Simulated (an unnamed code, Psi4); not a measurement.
What PBE and MP2 cost for CH2NO

CH2NO (SMILES N[C]=O) has 5 atoms, and is taken here as neutral and with spin multiplicity 2. A geometry optimisation at the MP2/def2-TZVPP level (121 basis functions) needed 2.5 min in the unnamed code, on 2 threads of an Intel Xeon at 2.5 GHz (Skylake/Cascade Lake).

Neighbour distances: C–O 1.20 Å, C–N 1.32 Å, N–H 1.01 to 1.02 Å. Single points, computed with the unnamed code. Hardware for each run: 1 thread of an Arm Neoverse V2.

Method               Basis                      Energy (hartree)  Correlation energy (hartree)  Wall time  Notes
BLYP                 STO-3G (17 functions)      −166.88308        –                             1.2 s      unrestricted
revPBE               STO-3G (17 functions)      −166.92411        –                             1.3 s      unrestricted
r²SCAN               STO-3G (17 functions)      −166.89034        –                             3.0 s      unrestricted
HF                   STO-3G (17 functions)      −166.06740        –                             0.08 s     unrestricted
B3LYP                STO-3G (17 functions)      −166.94110        –                             1.4 s      unrestricted
HSE06                STO-3G (17 functions)      −166.77995        –                             1.7 s      unrestricted
PBE0                 STO-3G (17 functions)      −166.78760        –                             1.3 s      unrestricted
B2PLYP               STO-3G (17 functions)      −166.70900        –                             1.4 s      3 frozen orbitals; unrestricted
MP2                  STO-3G (17 functions)      −166.22059        −0.15319                      0.08 s     3 frozen orbitals; unrestricted
RPA@PBE              STO-3G (17 functions)      −166.33497        −0.28557                      1.4 s      3 frozen orbitals; unrestricted
FIC-NEVPT4(SD)(9,8)  ANO-RCC-MB (17 functions)  −168.35685        –                             6.0 s      frozen core; restricted open-shell; density fitting; low accuracy setting
CCSD(T)              STO-3G (17 functions)      −166.24966        −0.18226                      0.20 s     3 frozen orbitals; unrestricted
CCSDT                STO-3G (17 functions)      −166.25116        −0.18376                      0.82 s     3 frozen orbitals; unrestricted
CCSDT(Q)             STO-3G (17 functions)      −166.25128        −0.18388                      1.2 s      3 frozen orbitals; unrestricted
CCSDTQ               STO-3G (17 functions)      −166.25125        −0.18385                      69 s       3 frozen orbitals; unrestricted
full CI              STO-3G (17 functions)      −166.25130        –                             54 s       3 frozen orbitals; unrestricted

No ratio to BLYP/STO-3G is drawn for the higher levels, because of different settings or searches for a lower state. CCSDTQ/STO-3G lies 1.59 millihartree below CCSD(T)/STO-3G.

Neighbour distances at the start: C–O 1.19 Å, C–N 1.33 Å, N–H 1.00 to 1.01 Å. Geometry optimisations, run with the unnamed code. Settings: unrestricted.

Method     Basis                       Energy (hartree)  Correlation energy (hartree)  Dipole (D)  Wall time  Hardware                                                 Notes
PBE-D4     def2-TZVPP (121 functions)  −169.12978        –                             3.61        10 s       2 threads, Intel Xeon Platinum 8259CL (Cascade Lake)
r²SCAN-D4  def2-TZVPP (121 functions)  −169.22672        –                             3.72        15 s       2 threads, Intel Xeon Platinum 8259CL (Cascade Lake)
B3LYP-D4   def2-TZVPP (121 functions)  −169.31937        –                             3.68        12 s       2 threads, Intel Xeon Platinum 8259CL (Cascade Lake)
B2PLYP     def2-TZVPP (121 functions)  −169.19060        –                             –           44 s       2 threads, Intel Xeon Platinum 8259CL (Cascade Lake)     3 frozen orbitals
MP2        def2-TZVPP (121 functions)  −168.95508        −0.57170                      –           2.5 min    2 threads, Intel Xeon at 2.5 GHz (Skylake/Cascade Lake)  3 frozen orbitals
CCSD(T)    cc-pV(T+d)Z                 −168.98405        −0.60897                      –           4.3 min    8 threads, Arm Neoverse V1                               3 frozen orbitals

No ratio to PBE-D4/def2-TZVPP is drawn for the higher levels, because of different hardware or settings or possibly different numbers of steps.

Neighbour distances: C–O 1.20 Å, C–N 1.32 Å, N–H 1.01 to 1.02 Å. Single points, run with Psi4 1.11. Settings: unrestricted.

Method    Basis                       Energy (hartree)  Correlation energy (hartree)  Dipole (D)  Hardware                                             Notes
PBE       6-31+G* (58 functions)      −169.05585        –                             3.83        1 thread, Intel Xeon 6975P-C (Granite Rapids)        also forces
PBE0-1/3  cc-pVTZ-DK (118 functions)  −169.21235        –                             3.90        1 thread, Intel Xeon 6975P-C (Granite Rapids)        sfX2C; density fitting; also forces
MP2       6-31G* (46 functions)       −168.74362        −0.44070                      –           1 thread, Intel Xeon Platinum 8259CL (Cascade Lake)  3 frozen orbitals

No ratio to PBE/6-31+G* is drawn for PBE0-1/3/cc-pVTZ-DK or MP2/6-31G*, since the runs differ in hardware or settings.

The MP2/def2-TZVPP run was launched with:
    dft run input.yaml --threads 2 --pin off --max-ram 5120MiB --backend cpu --events-out ev --progress --plain --runs-dir out

Each time is the wall time of a single run on a host shared with other jobs, which makes it rough. The times of the unnamed code are those of a development build of December 2026. Unless noted, its times include a search for a lower state from other starts. The results hold for the settings shown, and need not be converged.
